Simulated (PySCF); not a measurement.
# C5H10O at 2 levels of theory: results, times and hardware

C5H10O (SMILES CCOC1CC1) has 16 atoms, and is taken here as neutral and with spin multiplicity 1. An NMR calculation at the PBE0/pcSseg-1 level (152 basis functions) finished in 14 s in PySCF, on 1 thread of an Arm Neoverse V1. Every run below took under five minutes.

Neighbour distances: C–O 1.38 to 1.40 Å, C–C 1.49 to 1.51 Å, C–H 1.09 to 1.11 Å. NMR calculations, computed with PySCF 2.14.0 (with in-house routines). Settings: density fitting. Each run used 1 thread of an Arm Neoverse V1.
- PBE0 (pcSseg-1, 152 functions; also field gradients): 14 s; mean C shielding 154.3 ppm, mean H shielding 29.82 ppm, HOMO–LUMO gap 8.76 eV
- ωB97X-D (pcSseg-2, 356 functions): 76 s; mean C shielding 152.9 ppm, mean H shielding 29.87 ppm, HOMO–LUMO gap 11.51 eV

No ratio is drawn from the two times, since the runs differ in settings.

Times are wall-clock times, each measured once on a host shared with other jobs, which makes it rough. The results hold for the settings shown, and need not be converged.
